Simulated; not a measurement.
# Na2PdBr4: results and run times by method

The system is a crystal of composition Na2PdBr4. A relaxation of cell and atoms at the r²SCAN+rVV10 level (7 atoms, 6×6×6 k mesh) finished in 55 s, on 4 threads of an Arm Neoverse V2. Every run below took under five minutes.

Starting cell: 7 atoms, space group I4/mmm, edges of 6.343 Å, angles of 112.1°, 112.1° and 104.3°, 27.90 Å³ per atom. Relaxation of cell and atoms, computed with an electronic-structure code. Settings: plane waves to 500 eV with PAW; a 6×6×6 k mesh; no spin polarisation. r²SCAN+rVV10 took 55 s on 4 threads of an Arm Neoverse V2. Result: relaxed volume 27.50 Å³/atom, gap 1.27 eV.

Starting cell: 7 atoms, space group I-42m, edges of 7.273 Å, angles of 132.9°, 132.9° and 68.8°, 28.95 Å³ per atom. Relaxation of cell and atoms, computed with an electronic-structure code. Further output: fields on a grid. Settings: plane waves to 420 eV with PAW; a 6×6×6 k mesh; no spin polarisation. PBEsol took 1.8 min on 4 threads of an Arm Neoverse V2. Result: relaxed volume 27.90 Å³/atom, gap 1.10 eV.

The r²SCAN+rVV10 run was launched with `dft run input.yaml --threads 4 --pin off --max-ram 4608MiB --backend cpu --events-out ev --progress --plain --runs-dir out`.

Times are wall-clock times, each measured once on a shared host, where other jobs can slow it. The times of the program are those of a development build of December 2026. Gaps are read on the k mesh, which can miss the band edges. Results belong to these settings; their convergence is not shown here.
